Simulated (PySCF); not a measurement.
# The cost of calculations on C3H4FN2

C3H4FN2 (SMILES Fc1c[nH+]c[nH]1) has 10 atoms, and is taken here with a charge of +1 and with spin multiplicity 1. An NMR calculation at the PBE0/pcSseg-1 level (122 basis functions) finished in 8.2 s in PySCF, on 1 thread of an Arm Neoverse V2. Every run below took under ten seconds.

Neighbour distances include: C–F 1.30 Å, C–N 1.33 to 1.37 Å, C–C 1.37 Å, N–H 1.01 Å. NMR calculations, run with PySCF 2.14.0 (with in-house routines). Settings: pcSseg-1 (122 functions); density fitting. Hardware for each run: 1 thread of an Arm Neoverse V2.
- LDA (also field gradients and a triplet excitation): 9.0 s; mean C shielding 48.1 ppm, mean H shielding 22.66 ppm, HOMO–LUMO gap 4.72 eV
- PBE0 (also field gradients): 8.2 s; mean C shielding 54.3 ppm, mean H shielding 22.88 ppm, HOMO–LUMO gap 6.84 eV
- X3LYP: 7.2 s; mean C shielding 48.2 ppm, mean H shielding 23.04 ppm, HOMO–LUMO gap 6.52 eV

No ratio to LDA is drawn for PBE0 or X3LYP, since the runs differ in settings.

Each time is the wall time of a single run on a shared host, where other jobs can slow it. Results belong to these settings; their convergence is not shown here.
